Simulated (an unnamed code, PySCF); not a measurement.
# C4H6F2: results and run times by method

C4H6F2 (SMILES CC=C(F)CF) has 12 atoms, and is taken here as neutral and with spin multiplicity 1. A run at the CCSD(T)/def2-TZVPP level (270 basis functions) took 6.1 min in the unnamed code, on 4 threads of an Arm Neoverse V1.

Neighbour distances: C–F 1.35 to 1.37 Å, C–C 1.32 to 1.49 Å, C–H 1.09 to 1.10 Å. Single points, computed with the unnamed code. Each run used 4 threads of an Arm Neoverse V1.

| Method | Basis | Energy (hartree) | Correlation energy (hartree) | HOMO–LUMO gap (eV) | Dipole (D) | Wall time | Notes |
| --- | --- | --- | --- | --- | --- | --- | --- |
| PBE-D4 | def2-TZVPP (270 functions) | −355.44548 | – | 5.45 | 0.18 | 3.0 s | also forces |
| r²SCAN-D4 | def2-TZVPP (270 functions) | −355.66125 | – | 5.90 | 0.20 | 6.0 s | also forces |
| B3LYP-D4 | def2-TZVPP (270 functions) | −355.85805 | – | 7.23 | 0.23 | 5.5 s | also forces |
| PBE0-D4 | def2-TZVPP (270 functions) | −355.46288 | – | 7.69 | – | 3.5 s |  |
| ωB97X-V | def2-TZVPP (270 functions) | −355.72627 | – | 12.29 | – | 9.0 s |  |
| B2PLYP | def2-TZVPP (270 functions) | −355.58675 | – | – | – | 7.0 s | 6 frozen orbitals |
| MP2 | def2-QZVPP (522 functions) | −355.21871 | −1.24616 | – | – | 31 s | 6 frozen orbitals |
| CCSD(T) | def2-TZVPP (270 functions) | −355.19263 | −1.23564 | – | – | 6.1 min | 6 frozen orbitals |

At the same numerical settings on the same kind of machine, r²SCAN-D4/def2-TZVPP took about 2.0 times as long as PBE-D4/def2-TZVPP, and B3LYP-D4/def2-TZVPP about 1.8 times. No ratio to PBE-D4/def2-TZVPP is drawn for the other higher levels, since the runs differ in settings.

Another geometry was used too. Neighbour distances: C–F 1.35 to 1.36 Å, C–C 1.33 to 1.50 Å, C–H 1.09 to 1.11 Å. NMR calculations, run with PySCF 2.14.0 (with in-house routines). Settings: pcSseg-2 (300 functions); density fitting. Each one ran with 1 thread of an Arm Neoverse V2.

| Method | Mean C shielding (ppm) | Mean H shielding (ppm) | HOMO–LUMO gap (eV) |
| --- | --- | --- | --- |
| PBE | 85.8 | 27.56 | 5.34 |
| PBE0 | 90.9 | 27.71 | 7.55 |

With matching settings and hardware, PBE0 took about as long as PBE.

The CCSD(T)/def2-TZVPP run was launched with `dft run in.yaml --threads 4 --pin off --events-out ev --progress --plain --max-ram 10444MiB`.

Each time is the wall time of a single run on a host shared with other jobs, which makes it rough. The times of the unnamed code are those of a development build of December 2026. Unless noted, its times include a search for a lower state from other starts. Results belong to these settings; their convergence is not shown here.
